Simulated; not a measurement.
# AsP3SO2 at 3 levels of theory: results, times and hardware

AsP3SO2 has 7 atoms, and is taken here as neutral and with spin multiplicity 3, which need not be its ground state. A run at the PBE0-D4/def2-TZVP level (258 basis functions) finished in 70 s, on 2 threads of an AMD EPYC 7R13 (Zen 3). Every run below took under five minutes.

Neighbour distances include: As–S 2.26 Å, As–O 1.81 Å, P–S 2.10 Å, P–P 2.27 to 2.29 Å. Single points, run with an electronic-structure code. Settings: def2-TZVP (258 functions); unrestricted; no search from other starts. Each one ran with 2 threads of an AMD EPYC 7R13 (Zen 3).

| Method | Energy (hartree) | Wall time | Notes |
| --- | --- | --- | --- |
| PBE-D4 | −3807.63585 | 18 s | started from an earlier run |
| r²SCAN-D4 | −3808.54686 | 57 s | started from an earlier run |
| PBE0-D4 | −3807.77767 | 70 s |  |

No ratio to PBE-D4 is drawn for r²SCAN-D4 or PBE0-D4, because of different settings or a start from an earlier run.

The PBE0-D4 run was launched with `dft run in.yaml --threads 2 --pin off --events-out ev --progress --plain --max-ram 32768MiB --backend cpu`.

Each time is the wall time of a single run on a shared host, where other jobs can slow it. The times of the program are those of a development build of December 2026. The results hold for the settings shown, and need not be converged.
